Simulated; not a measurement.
# GeAsH3 at 11 levels of theory: results, times and hardware

GeAsH3 has 5 atoms, and is taken here with a charge of +1 and with spin multiplicity 2. A run at the CCSDT(Q)/cc-pVTZ level (128 basis functions) needed 59 s, on one NVIDIA H100 GPU and 2 threads of an AMD EPYC 7R13 (Zen 3).

Neighbour distances: Ge–As 2.42 Å, Ge–H 1.54 Å. Single points, computed with an electronic-structure code. Settings: cc-pVTZ (128 functions).

| Method | Energy (hartree) | Correlation energy (hartree) | Wall time | Hardware | Notes |
| --- | --- | --- | --- | --- | --- |
| BLYP | −4314.49493 | – | 10 s | 1 × NVIDIA H100 + 2 threads, AMD EPYC 7R13 (Zen 3) | unrestricted |
| PBE | −4313.72929 | – | 11 s | 1 × NVIDIA H100 + 2 threads, AMD EPYC 7R13 (Zen 3) | unrestricted |
| r²SCAN | −4314.36150 | – | 19 s | 1 × NVIDIA H100 + 2 threads, AMD EPYC 7R13 (Zen 3) | unrestricted |
| HF | −4311.07104 | – | 37 s | 1 thread, AMD EPYC 7R13 (Zen 3) | unrestricted |
| B3LYP | −4314.47929 | – | 10 s | 1 × NVIDIA H100 + 2 threads, AMD EPYC 7R13 (Zen 3) | unrestricted |
| PBE0 | −4313.84806 | – | 11 s | 1 × NVIDIA H100 + 2 threads, AMD EPYC 7R13 (Zen 3) | unrestricted |
| ωB97M-V | −4314.13569 | – | 28 s | 1 × NVIDIA H100 + 2 threads, AMD EPYC 7R13 (Zen 3) | unrestricted |
| B2PLYP | −4313.55580 | – | 11 s | 1 × NVIDIA H100 + 2 threads, AMD EPYC 7R13 (Zen 3) | 28 frozen orbitals; unrestricted |
| RPA@PBE | −4311.44444 | −0.43538 | 11 s | 1 × NVIDIA H100 + 2 threads, AMD EPYC 7R13 (Zen 3) | 28 frozen orbitals; unrestricted |
| CCSD(T) | −4311.31292 | −0.24993 | 26 s | 1 × NVIDIA H100 + 2 threads, AMD EPYC 7R13 (Zen 3) | 28 frozen orbitals; restricted open-shell |
| CCSDT(Q) | −4311.31482 | −0.25183 | 59 s | 1 × NVIDIA H100 + 2 threads, AMD EPYC 7R13 (Zen 3) | 28 frozen orbitals; restricted open-shell |

No ratio to PBE is drawn for the higher levels, because of different settings or searches for a lower state. ⟨S²⟩ of the unrestricted determinant reaches 1.20, against 0.75 for a pure spin state. CCSDT(Q) lies 1.90 millihartree below CCSD(T).

The CCSDT(Q) run was launched with `dft run in.yaml --threads 2 --pin off --events-out ev --progress --plain --max-ram 24576MiB --backend cuda --devices 0, --max-vram 18GiB`.

Each time is the wall time of a single run on a host shared with other jobs, which makes it rough. Other jobs may have used the GPU too. The program was a development build of December 2026, and later builds may differ in speed. Unless noted, its times include a search for a lower state from other starts. The results hold for the settings shown, and need not be converged.
